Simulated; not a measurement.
# Timings for PbSb3: PBE and r²SCAN

The system is a crystal of composition PbSb3. A run at the r²SCAN level (4 atoms, 10×10×10 k mesh) finished in 93 s, on 1 thread of an Arm Neoverse V1.

Cell: 4 atoms, space group Im-3m, edges of 5.456 Å, angles of 109.5°, 31.25 Å³ per atom. Single points with forces and stress, computed with an electronic-structure code. Settings: no spin polarisation. Each one ran with 1 thread of an Arm Neoverse V1.
- PBE (plane waves to 420 eV with PAW; 4×4×4 mesh): 2.6 s; no gap, pressure −0.4 GPa
- r²SCAN (plane waves to 500 eV with PAW; 10×10×10 mesh; also bands on a path, DOS, Bader charges and populations): 93 s; no gap, pressure −1.2 GPa

No cost ratio is given, since the runs differ in settings.

The r²SCAN run was launched with `dft run input.yaml --threads 1 --pin off --max-ram 3072MiB --backend cpu --events-out ev --progress --plain --runs-dir out`.

Each time is the wall time of a single run on a shared host, where other jobs can slow it. The times of the program are those of a development build of December 2026. The results hold for the settings shown, and need not be converged.
